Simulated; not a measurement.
# Timings for C7H21N3Sn: PBE, RPA@PBE and more

C7H21N3Sn has 32 atoms, and is taken here as neutral and with spin multiplicity 1. A run at the RPA@PBE/def2-SVP level (271 basis functions) needed 22 s, on 4 threads of an Arm Neoverse V2, building on an earlier run.

Neighbour distances include: Sn–N 2.04 to 2.06 Å, Sn–C 2.16 Å, C–N 1.45 to 1.46 Å, C–C 1.53 Å. Single points, computed with an electronic-structure code. Settings: no search from other starts. Hardware for each run: 4 threads of an Arm Neoverse V2.

| Method | Basis | Energy (hartree) | Correlation energy (hartree) | HOMO–LUMO gap (eV) | Wall time | Notes |
| --- | --- | --- | --- | --- | --- | --- |
| PBE-D4 | def2-SVP (271 functions) | −657.03133 | – | 4.13 | 6.0 s | core potential; started from an earlier run |
| r²SCAN-D4 | def2-TZVP (486 functions) | −657.93549 | – | 4.55 | 22 s | core potential; started from an earlier run |
| HF | STO-3G (98 functions) | −6398.67581 | – | 16.26 | 1.4 s |  |
| PBE0-D4 | def2-SVP (271 functions) | −657.11053 | – | 6.45 | 11 s | core potential; started from an earlier run |
| MP2 | def2-SVP (271 functions) | −655.30503 | −1.64892 | – | 12 s | 14 frozen orbitals; core potential; started from an earlier run |
| RPA@PBE | def2-SVP (271 functions) | −656.27303 | −2.71632 | – | 22 s | 14 frozen orbitals; core potential; started from an earlier run |

No ratio to PBE-D4/def2-SVP is drawn for the higher levels, because of different settings or a start from an earlier run.

The RPA@PBE/def2-SVP run was launched with `dft run in.yaml --threads 4 --pin off --events-out ev --progress --plain --max-ram 6963MiB`.

Times are wall-clock times, each measured once on a shared host, where other jobs can slow it. The times of the program are those of a development build of December 2026. The results hold for the settings shown, and need not be converged.
